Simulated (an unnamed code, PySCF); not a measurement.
C4H10Si: results and run times by method

C4H10Si (SMILES C1CC[SiH2]C1) has 15 atoms, and is taken here as neutral and with spin multiplicity 1. A run at the CCSD(T)/def2-TZVPP level (306 basis functions) finished in 8.1 min in the unnamed code, on 4 threads of an Intel Xeon Platinum 8488C (Sapphire Rapids).

Neighbour distances: Si–C 1.89 Å, C–C 1.53 to 1.54 Å, Si–H 1.49 Å, C–H 1.09 to 1.10 Å. Single points, run with the unnamed code. Hardware for each run: 4 threads of an Intel Xeon Platinum 8488C (Sapphire Rapids).

Method     Basis                       Energy (hartree)  Correlation energy (hartree)  HOMO–LUMO gap (eV)  Dipole (D)  Wall time  Notes
PBE-D4     def2-TZVPP (306 functions)  −447.64154        –                             6.90                0.88        3.5 s      also forces
r²SCAN-D4  def2-TZVPP (306 functions)  −447.88599        –                             7.66                0.86        5.0 s      also forces
B3LYP-D4   def2-TZVPP (306 functions)  −448.05948        –                             8.44                0.79        6.0 s      also forces
PBE0-D4    def2-TZVPP (306 functions)  −447.70322        –                             8.94                –           3.7 s
ωB97X-V    def2-TZVPP (306 functions)  −447.92563        –                             13.17               –           7.5 s
B2PLYP     def2-TZVPP (306 functions)  −447.73272        –                             –                   –           9.0 s      9 frozen orbitals
MP2        def2-QZVPP (598 functions)  −447.18651        −0.87068                      –                   –           39 s       9 frozen orbitals
CCSD(T)    def2-TZVPP (306 functions)  −447.21175        −0.91210                      –                   –           8.1 min    9 frozen orbitals

With matching settings and hardware, r²SCAN-D4/def2-TZVPP took about 1.4 times as long as PBE-D4/def2-TZVPP, and B3LYP-D4/def2-TZVPP about 1.7 times. No ratio to PBE-D4/def2-TZVPP is drawn for the other higher levels, since the runs differ in settings.

Another geometry was used too. Neighbour distances: Si–C 1.90 Å, C–C 1.53 to 1.54 Å, Si–H 1.50 Å, C–H 1.10 Å. NMR calculations, run with PySCF 2.14.0 (with in-house routines). Settings: pcSseg-1 (142 functions); density fitting. Each one ran with 1 thread of an Arm Neoverse V1.

Method  Mean C shielding (ppm)  Mean H shielding (ppm)  HOMO–LUMO gap (eV)
PBE     158.6                   29.37                   7.11
B3LYP   158.5                   29.66                   8.69

The CCSD(T)/def2-TZVPP run was launched with:
    dft run in.yaml --threads 4 --pin off --events-out ev --progress --plain --max-ram 10444MiB

Times are wall-clock times, each measured once on a host shared with other jobs, which makes it rough. The times of the unnamed code are those of a development build of December 2026. Unless noted, its times include a search for a lower state from other starts. The results hold for the settings shown, and need not be converged.
